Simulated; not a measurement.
The cost of calculations on SnSiH2O2

SnSiH2O2 (SMILES O=[SiH][O][SnH]) has 6 atoms, and is taken here as neutral and with spin multiplicity 1. A run at the r²SCAN-D4/def2-SVP level (82 basis functions) finished in 1.3 s, on 2 threads of an Intel Xeon Platinum 8259CL (Cascade Lake). Every run below took under ten seconds.

Neighbour distances: Sn–O 2.04 Å, Si–O 1.50 to 1.61 Å, Sn–H 1.90 Å, Si–H 1.45 Å. Single points, computed with an electronic-structure code. Each run used 2 threads of an Intel Xeon Platinum 8259CL (Cascade Lake).

Method     Basis                    Energy (hartree)  HOMO–LUMO gap (eV)  Wall time  Notes
r²SCAN-D4  def2-SVP (82 functions)  −655.24713        2.40                1.3 s      no search from other starts; core potential
HF         STO-3G (48 functions)    −6397.63259       –                   0.58 s

No cost ratio is given, since the runs differ in settings.

The r²SCAN-D4/def2-SVP run was launched with:
    dft run input.yaml --threads 2 --pin off --max-ram 4350MiB --events-out events.jsonl --progress --plain --runs-dir runs

Each time is the wall time of a single run on a host shared with other jobs, which makes it rough. The program was a development build of December 2026, and later builds may differ in speed. Unless noted, its times include a search for a lower state from other starts. The results hold for the settings shown, and need not be converged.
